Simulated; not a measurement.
# The cost of calculations on C2H5FSi

C2H5FSi (SMILES F[SiH]1CC1) has 9 atoms, and is taken here as neutral and with spin multiplicity 3, which need not be its ground state. A run at the r²SCAN-D4/def2-SVP level (85 basis functions) finished in 9.0 s, on 2 threads of an Arm Neoverse N1.

Neighbour distances include: Si–F 1.61 Å, Si–C 1.87 Å, C–C 1.55 Å, Si–H 1.44 Å. Single point, computed with an electronic-structure code. Settings: def2-SVP (85 functions); unrestricted; no search from other starts. r²SCAN-D4 took 9.0 s on 2 threads of an Arm Neoverse N1. Result: energy −468.01190 hartree.

Another geometry was used too. Neighbour distances include: Si–F 1.60 Å, Si–C 1.82 Å, C–C 1.58 Å, Si–H 1.47 Å. Single point with forces, run with an electronic-structure code. Settings: ANO-RCC-VTZP (194 functions); unrestricted. PBEsol-D3(BJ)-ATM took 32 s on 2 threads of an Intel Xeon Platinum 8259CL (Cascade Lake). Result: energy −467.66457 hartree, dipole 2.80 D.

The r²SCAN-D4/def2-SVP run was launched with `dft run input.yaml --threads 2 --pin off --max-ram 4350MiB --events-out events.jsonl --progress --plain --runs-dir runs`.

Times are wall-clock times, each measured once on a host shared with other jobs, which makes it rough. The program was a development build of December 2026, and later builds may differ in speed. Unless noted, its times include a search for a lower state from other starts. The results hold for the settings shown, and need not be converged.
